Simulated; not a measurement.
C2H9BO6Si: results and run times by method

C2H9BO6Si has 19 atoms, and is taken here as neutral and with spin multiplicity 1. A run at the CCSD(T)/def2-TZVPP level finished in 35 s, on one NVIDIA H100 GPU and 4 threads of an AMD EPYC 7R13 (Zen 3).

Neighbour distances include: Si–O 1.64 to 1.66 Å, C–O 1.41 Å, B–O 1.35 to 1.38 Å, O–H 0.96 to 0.97 Å. Single points, run with an electronic-structure code. Settings: def2-TZVPP. Each run used one NVIDIA H100 GPU and 4 threads of an AMD EPYC 7R13 (Zen 3).

Method     Energy (hartree)  Dipole (D)  Wall time  Notes
PBE-D4     −847.16922        1.52        6.1 s      also forces
r²SCAN-D4  −847.63684        1.55        5.1 s      also forces
B3LYP-D4   −847.99223        1.60        4.1 s      also forces
PBE0-D4    −847.21479        1.57        5.8 s      also forces
ωB97M-V    −847.74765        1.59        6.5 s      also forces
B2PLYP     −847.44063        –           5.1 s
MP2        −846.38568        –           5.5 s
CCSD(T)    −846.49865        –           35 s

No ratio to PBE-D4 is drawn for the higher levels, because of different settings or a GPU on a shared host.

Each time is the wall time of a single run on a shared host, where other jobs can slow it. Other jobs may have used the GPU too. The program was a development build of December 2026, and later builds may differ in speed. Unless noted, its times include a search for a lower state from other starts. Results belong to these settings; their convergence is not shown here.
